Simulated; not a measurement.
# Timings for AlSnSi2H4: HF and r²SCAN

AlSnSi2H4 has 8 atoms, and is taken here with a charge of +1 and with spin multiplicity 1. A run at the r²SCAN-D4/def2-SVP level (100 basis functions) finished in 2.8 s, on 2 threads of an Arm Neoverse V2.

Neighbour distances include: Si–Si 2.24 Å, Al–Si 2.44 to 2.51 Å, Sn–H 2.05 Å, Si–H 1.50 Å. No bond of normal length joins AlSi2H3 and SnH, which come within 2.63 Å. Single points, computed with an electronic-structure code. Each one ran with 2 threads of an Arm Neoverse V2.
- r²SCAN-D4 (def2-SVP, 100 functions; no search from other starts; core potential): 2.8 s; energy −1037.42415 hartree, HOMO–LUMO gap 0.71 eV
- HF (STO-3G, 58 functions): 1.4 s; energy −6775.32233 hartree

No cost ratio is given, since the runs differ in settings.

The r²SCAN-D4/def2-SVP run was launched with `dft run input.yaml --threads 2 --pin off --max-ram 4350MiB --events-out events.jsonl --progress --plain --runs-dir runs`.

Times are wall-clock times, each measured once on a host shared with other jobs, which makes it rough. The times of the program are those of a development build of December 2026. Unless noted, its times include a search for a lower state from other starts. The results hold for the settings shown, and need not be converged.
